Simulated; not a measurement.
# What PBE and CCSD(T) cost for C3H7O

C3H7O (SMILES C1CC1.[OH-]) has 11 atoms, and is taken here with a charge of −1 and with spin multiplicity 1. A run at the CCSD(T)/def2-TZVPPD level (270 basis functions) finished in 2.6 min, on 4 threads of an Arm Neoverse V2.

Neighbour distances: C–C 1.50 Å, O–H 0.96 Å, C–H 1.08 to 1.11 Å. No bond of normal length joins HO and C3H6, which come within 1.87 Å. Single points, run with an electronic-structure code. Each one ran with 4 threads of an Arm Neoverse V2.

| Method | Basis | Energy (hartree) | Correlation energy (hartree) | HOMO–LUMO gap (eV) | Wall time | Notes |
| --- | --- | --- | --- | --- | --- | --- |
| PBE-D4 | def2-TZVPPD (270 functions) | −193.55031 | – | – | 1.9 s |  |
| revPBE-D4 | def2-TZVPPD (270 functions) | −193.75447 | – | – | 2.0 s |  |
| B97M-V | def2-TZVPPD (270 functions) | −193.76415 | – | – | 8.5 s |  |
| r²SCAN-D4 | def2-TZVPPD (270 functions) | −193.67218 | – | – | 3.5 s |  |
| HF | STO-3G (27 functions) | −189.75572 | – | – | 0.10 s |  |
| B3LYP-D4 | def2-TZVPPD (270 functions) | −193.80820 | – | – | 2.3 s |  |
| HSE06-D4 | def2-TZVPPD (270 functions) | −193.54909 | – | – | 2.4 s |  |
| PBE0-D4 | def2-TZVPPD (270 functions) | −193.56082 | – | 3.73 | 2.3 s |  |
| B2PLYP | def2-TZVPPD (270 functions) | −193.62426 | – | – | 7.5 s | 4 frozen orbitals |
| MP2 | def2-QZVPPD (486 functions) | −193.39429 | −0.85753 | – | 22 s | 4 frozen orbitals |
| CCSD(T) | def2-TZVPPD (270 functions) | −193.39622 | −0.86759 | – | 2.6 min | 4 frozen orbitals |

On like hardware and at like settings, PBE0-D4/def2-TZVPPD took about 1.2 times as long as PBE-D4/def2-TZVPPD, B2PLYP/def2-TZVPPD about 4.0 times and CCSD(T)/def2-TZVPPD about 83 times. No ratio to PBE-D4/def2-TZVPPD is drawn for MP2/def2-QZVPPD, since the runs differ in settings. The highest filled level lies above zero in at least one run, where the extra charge is then held only by the finite basis.

The CCSD(T)/def2-TZVPPD run was launched with `dft run in.yaml --threads 4 --pin off --events-out ev --progress --plain --max-ram 9574MiB`.

Each time is the wall time of a single run on a shared host, where other jobs can slow it. The times of the program are those of a development build of December 2026. Unless noted, its times include a search for a lower state from other starts. Results belong to these settings; their convergence is not shown here.
